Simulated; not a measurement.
What PBE and CCSD(T) cost for NaSi2H5

NaSi2H5 has 8 atoms, and is taken here as neutral and with spin multiplicity 1. A run at the CCSD(T)/def2-TZVPP level (186 basis functions) needed 51 s, on 2 threads of an Arm Neoverse V1. Every run below took under a minute.

Neighbour distances: Si–Si 2.39 Å, Na–Si 2.83 to 2.92 Å, Si–H 1.49 to 1.56 Å, Na–H 2.23 to 2.39 Å. Single points, computed with an electronic-structure code. Settings: def2-TZVPP (186 functions). Each one ran with 2 threads of an Arm Neoverse V1.

Method     Energy (hartree)  Correlation energy (hartree)  HOMO–LUMO gap (eV)  Wall time  Notes
PBE-D4     −743.86419        –                             –                   2.6 s
r²SCAN-D4  −744.19884        –                             –                   4.7 s
B3LYP-D4   −744.35496        –                             –                   4.0 s
PBE0-D4    −743.93828        –                             3.65                5.0 s
ωB97M-V    −744.20652        –                             –                   14 s
CCSD(T)    −743.13136        −0.51120                      –                   51 s       11 frozen orbitals

At the same numerical settings on the same kind of machine, r²SCAN-D4 took about 1.8 times as long as PBE-D4, ωB97M-V about 5.2 times and CCSD(T) about 19 times.

The CCSD(T) run was launched with:
    dft run in.yaml --threads 2 --pin off --events-out ev --progress --plain --max-ram 4352MiB

Each time is the wall time of a single run on a shared host, where other jobs can slow it. The program was a development build of December 2026, and later builds may differ in speed. Unless noted, its times include a search for a lower state from other starts. The results hold for the settings shown, and need not be converged.
